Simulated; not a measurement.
# What PBEsol and HSE06 cost for Ca33F63

The system is a supercell of composition Ca33F63 with a charge of +1 per cell. A run at the HSE06 level (96 atoms, 1×1×1 shifted k mesh) needed 56 s, on one NVIDIA GB300 GPU and 8 threads of an Arm Neoverse V2. Every run below took under a minute.

Cell: 96 atoms, edges of 10.843 Å, angles of 90°, 13.28 Å³ per atom. Single point with forces, populations and analysis of states, run with an electronic-structure code. Settings: plane waves to 420 eV with PAW; a 1×1×1 shifted k mesh; no spin polarisation; symmetry off. HSE06 took 56 s on one NVIDIA GB300 GPU and 8 threads of an Arm Neoverse V2. Result: gap 1.22 eV, largest force 0.238 eV/Å.

Starting cell: 96 atoms, edges of 10.843 Å, angles of 90°, 13.28 Å³ per atom. Its atoms' positions may differ from those above. Relaxation of the atoms, computed with an electronic-structure code. Further output: populations. Settings: plane waves to 420 eV with PAW; a 1×1×1 shifted k mesh; no spin polarisation; symmetry off. PBEsol took 24 s on one NVIDIA GB300 GPU and 8 threads of an Arm Neoverse V2. Result: gap 0.72 eV.

The HSE06 run was launched with `dft run in.yaml --threads 8 --pin off --max-ram 118750MiB --runs-dir r --events-out ev --progress --plain --backend cuda --devices 0,`.

Each time is the wall time of a single run on a shared host, where other jobs can slow it. Other jobs may have used the GPU too. The program was a development build of December 2026, and later builds may differ in speed. Gaps lie between the cell's highest filled and lowest empty level on the k mesh. Results belong to these settings; their convergence is not shown here.
